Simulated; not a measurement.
# Si2H7O: results and run times by method

Si2H7O has 10 atoms, and is taken here with a charge of −1 and with spin multiplicity 1. A run at the CCSD(T)/def2-TZVPPD level (255 basis functions) took 27 s, on 4 threads of an Intel Xeon 6975P-C (Granite Rapids). Every run below took under a minute.

Neighbour distances: Si–Si 2.56 Å, Si–O 1.76 Å, Si–H 1.50 to 1.52 Å, O–H 0.96 Å. Single points, run with an electronic-structure code. Each run used 4 threads of an Intel Xeon 6975P-C (Granite Rapids).

| Method | Basis | Energy (hartree) | Correlation energy (hartree) | HOMO–LUMO gap (eV) | Wall time | Notes |
| --- | --- | --- | --- | --- | --- | --- |
| BLYP-D4 | def2-TZVPPD (255 functions) | −658.48946 | – | – | 1.2 s |  |
| PBE-D4 | def2-TZVPPD (255 functions) | −658.12087 | – | – | 1.4 s |  |
| B97M-V | def2-TZVPPD (255 functions) | −658.33914 | – | – | 3.9 s |  |
| r²SCAN-D4 | def2-TZVPPD (255 functions) | −658.41245 | – | – | 1.7 s |  |
| HF | STO-3G (30 functions) | −648.89790 | – | – | 0.10 s |  |
| B3LYP-D4 | def2-TZVPPD (255 functions) | −658.57251 | – | – | 1.6 s |  |
| PBE0-D4 | def2-TZVPPD (255 functions) | −658.17945 | – | 4.60 | 1.4 s |  |
| ωB97M-V | def2-TZVPPD (255 functions) | −658.41567 | – | – | 4.5 s |  |
| B2PLYP | def2-TZVPPD (255 functions) | −658.20503 | – | – | 3.0 s | 11 frozen orbitals |
| MP2 | def2-QZVPPD (449 functions) | −657.47030 | −0.59086 | – | 11 s | 11 frozen orbitals |
| CCSD(T) | def2-TZVPPD (255 functions) | −657.48030 | −0.62230 | – | 27 s | 11 frozen orbitals |

On like hardware and at like settings, ωB97M-V/def2-TZVPPD took about 3.3 times as long as PBE-D4/def2-TZVPPD, B2PLYP/def2-TZVPPD about 2.2 times and CCSD(T)/def2-TZVPPD about 20 times. No ratio to PBE-D4/def2-TZVPPD is drawn for MP2/def2-QZVPPD, since the runs differ in settings.

The CCSD(T)/def2-TZVPPD run was launched with `dft run in.yaml --threads 4 --pin off --events-out ev --progress --plain --max-ram 9574MiB`.

Times are wall-clock times, each measured once on a shared host, where other jobs can slow it. The program was a development build of December 2026, and later builds may differ in speed. Unless noted, its times include a search for a lower state from other starts. The results hold for the settings shown, and need not be converged.
